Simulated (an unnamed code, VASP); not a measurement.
# How long does r²SCAN take for SrBe?

The system is a crystal of composition SrBe. A relaxation of cell and atoms at the r²SCAN level (2 atoms, 12×12×12 k mesh) finished in 43 s in the unnamed code, on 1 thread of an Intel Xeon at 2.5 GHz (Skylake/Cascade Lake).

Starting cell: 2 atoms, space group Pm-3m, edges of 3.804 Å, angles of 90°, 27.51 Å³ per atom. Relaxation of cell and atoms, computed with the unnamed code. Settings: plane waves to 500 eV with PAW; a 12×12×12 k mesh; no spin polarisation. r²SCAN took 43 s on 1 thread of an Intel Xeon at 2.5 GHz (Skylake/Cascade Lake). Result: relaxed volume 26.72 Å³/atom, no gap.

Starting cell: 2 atoms, space group Pm-3m, edges of 3.630 Å, angles of 90°, 23.92 Å³ per atom. Relaxation of cell and atoms, computed with VASP 6.6.1. Settings: plane waves to 600 eV with PAW (Be, Sr_sv); a 13×13×13 k mesh; no spin polarisation; PBE. Result: relaxed volume 26.59 Å³/atom, no gap.

The r²SCAN run was launched with `dft run input.yaml --threads 1 --pin off --max-ram 2560MiB --backend cpu --events-out ev --progress --plain --runs-dir out`.

Each time is the wall time of a single run on a host shared with other jobs, which makes it rough. The unnamed code was a development build of December 2026, and later builds may differ in speed. Results belong to these settings; their convergence is not shown here.
